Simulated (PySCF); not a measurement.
C5H4NS2: results and run times by method

C5H4NS2 (SMILES C=Nc1ccsc1[S-]) has 12 atoms, and is taken here with a charge of −1 and with spin multiplicity 1. A TDDFT calculation at the PBE0/def2-SVPD level (206 basis functions) finished in 47 s in PySCF, on 1 thread of an Arm Neoverse N1. Every run below took under a minute.

Neighbour distances: C–S 1.67 to 1.78 Å, C–N 1.27 to 1.37 Å, C–C 1.35 to 1.43 Å, C–H 1.07 to 1.09 Å. TDDFT calculations with polarisability, computed with PySCF 2.14.0 (with in-house routines). Settings: density fitting. Each one ran with 1 thread of an Arm Neoverse N1.

Method     Basis                      Lowest singlet excitation (eV)  HOMO–LUMO gap (eV)  Wall time  Notes
B97-2      def2-SVPD (206 functions)  3.10                            3.81                44 s       1 singlet and 2 triplets
CAM-B3LYP  STO-3G (52 functions)      3.04                            6.73                8.2 s      3 singlets and 5 triplets
PBE0       def2-SVPD (206 functions)  3.13                            4.05                47 s       6 singlets and 2 triplets

No ratio to B97-2/def2-SVPD is drawn for CAM-B3LYP/STO-3G or PBE0/def2-SVPD, since the runs differ in settings.

Each time is the wall time of a single run on a host shared with other jobs, which makes it rough. The results hold for the settings shown, and need not be converged.
